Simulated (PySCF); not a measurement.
# Timings for GeBrClF2: BP86, B3LYP and more

GeBrClF2 (SMILES [F][Ge]([F])([Cl])[Br]) has 5 atoms, and is taken here as neutral and with spin multiplicity 1. A run at the B3LYP/6-31G* level (110 basis functions) needed 2.2 min in PySCF, on 1 thread of an Intel Xeon at 2.5 GHz (Skylake/Cascade Lake).

Neighbour distances: Ge–Br 2.25 Å, Ge–Cl 2.10 Å, Ge–F 1.71 Å. Single points with forces, computed with PySCF 2.14.0. Each one ran with 1 thread of an Intel Xeon at 2.5 GHz (Skylake/Cascade Lake).

| Method | Basis | Energy (hartree) | HOMO–LUMO gap (eV) | Dipole (D) | Wall time |
| --- | --- | --- | --- | --- | --- |
| BP86 | def2-SVP (110 functions) | −5310.90229 | 5.06 | 1.29 | 85 s |
| SVWN5 | def2-SVP (110 functions) | −5300.90232 | 4.94 | 1.38 | 49 s |
| r²SCAN | def2-SVPD (152 functions) | −5310.23407 | 5.56 | 1.50 | 2.9 min |
| HF | def2-SVP (110 functions) | −5305.43620 | 14.80 | 1.69 | 33 s |
| B3LYP | 6-31G* (110 functions) | −5310.65898 | 6.71 | 1.26 | 2.2 min |
| PBE0 | def2-SVP (110 functions) | −5309.42986 | 7.50 | 1.45 | 86 s |

At the same numerical settings on the same kind of machine, PBE0/def2-SVP took about as long as BP86/def2-SVP. No ratio to BP86/def2-SVP is drawn for r²SCAN/def2-SVPD or B3LYP/6-31G*, since the runs differ in settings.

The B3LYP/6-31G* run was launched with `OMP_NUM_THREADS=1 python run.py`.

Times are wall-clock times, each measured once on a host shared with other jobs, which makes it rough. Results belong to these settings; their convergence is not shown here.
